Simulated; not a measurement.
# NaPrS2: results and run times by method

The system is a crystal of composition NaPrS2. A run at the r²SCAN+U level (4 atoms, 6×6×6 k mesh) finished in 8.9 min, on 2 threads of an Intel Xeon Platinum 8259CL (Cascade Lake). Every run below took under ten minutes.

Cell: 4 atoms, space group R-3m, edges of 7.722 Å, angles of 30.4°, 26.19 Å³ per atom. Single points with forces and stress, computed with an electronic-structure code. Settings: spin-polarised.

| Method | Basis | k mesh | Gap (eV) | Pressure (GPa) | Net moment (μB) | Wall time | Hardware | Notes |
| --- | --- | --- | --- | --- | --- | --- | --- | --- |
| PBE | PAW, 420 eV | 8×8×8 | none | 2.0 | 2.00 | 35 s | 2 threads, Arm Neoverse V1 |  |
| r²SCAN+U | PAW, 500 eV | 6×6×6 | 2.74 | 3.1 | 2.00 | 8.9 min | 2 threads, Intel Xeon Platinum 8259CL (Cascade Lake) | U = 3 eV on Pr |

No cost ratio is given, since the runs differ in hardware and settings.

The r²SCAN+U run was launched with `dft run input.yaml --threads 2 --pin off --max-ram 5632MiB --backend cpu --events-out ev --progress --plain --runs-dir out`.

Times are wall-clock times, each measured once on a host shared with other jobs, which makes it rough. The times of the program are those of a development build of December 2026. With spin, its times can include a search for a lower state. Gaps are read on the k mesh, which can miss the band edges. Some runs may not have reached the lowest state. Results belong to these settings; their convergence is not shown here.
